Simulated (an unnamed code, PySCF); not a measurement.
# What CCSD(T) cost for C6H6N2S

C6H6N2S (SMILES Nc1csc2cc[nH]c12) has 15 atoms, and is taken here as neutral and with spin multiplicity 1. A run at the CCSD(T)/def2-SVP level (160 basis functions) finished in 64 s in the unnamed code, on 4 threads of an Arm Neoverse V1.

Neighbour distances include: C–S 1.73 to 1.74 Å, C–N 1.36 to 1.40 Å, C–C 1.36 to 1.42 Å, N–H 1.01 Å. NMR calculations with field gradients, run with PySCF 2.14.0 (with in-house routines). Settings: density fitting.

| Method | Basis | Mean C shielding (ppm) | Mean H shielding (ppm) | HOMO–LUMO gap (eV) | Notes |
| --- | --- | --- | --- | --- | --- |
| HCTH407 | 3-21G (97 functions) | 105.4 | 28.69 | 3.86 | also a triplet excitation |
| OLYP | pcSseg-1 (190 functions) | 68.0 | 26.38 | 3.75 | also a triplet excitation |
| PBE0 | pcSseg-1 (190 functions) | 64.2 | 26.22 | 5.56 |  |

No ratio to HCTH407/3-21G is drawn for PBE0/pcSseg-1, since the runs differ in hardware and settings.

Another geometry was used too. Neighbour distances include: C–S 1.74 to 1.76 Å, C–N 1.38 to 1.40 Å, C–C 1.38 to 1.43 Å, N–H 1.01 to 1.02 Å. Single points, run with the unnamed code. Each run used 4 threads of an Arm Neoverse V1.

| Method | Basis | Energy (hartree) | Correlation energy (hartree) | Wall time | Notes |
| --- | --- | --- | --- | --- | --- |
| MP2 | def2-TZVPP (374 functions) | −738.76712 | −1.53485 | 17 s | 13 frozen orbitals |
| CCSD(T) | def2-SVP (160 functions) | −738.05825 | −1.34449 | 64 s | 13 frozen orbitals |

No ratio is drawn from the two times, since the runs differ in settings.

Another geometry was used too. Neighbour distances include: C–S 1.73 to 1.74 Å, C–N 1.36 to 1.39 Å, C–C 1.36 to 1.42 Å, N–H 1.01 Å. Single point, run with the unnamed code. Settings: def2-SVP (160 functions); no search from other starts. r²SCAN-D4 took 2.8 s on 4 threads of an Arm Neoverse V1. Result: energy −739.33884 hartree.

The CCSD(T)/def2-SVP run was launched with `dft run input.yaml --threads 4 --pin off --max-ram 7830MiB --events-out events.jsonl --progress --plain --runs-dir runs`.

Times are wall-clock times, each measured once on a host shared with other jobs, which makes it rough. The times of the unnamed code are those of a development build of December 2026. Unless noted, its times include a search for a lower state from other starts. The results hold for the settings shown, and need not be converged.
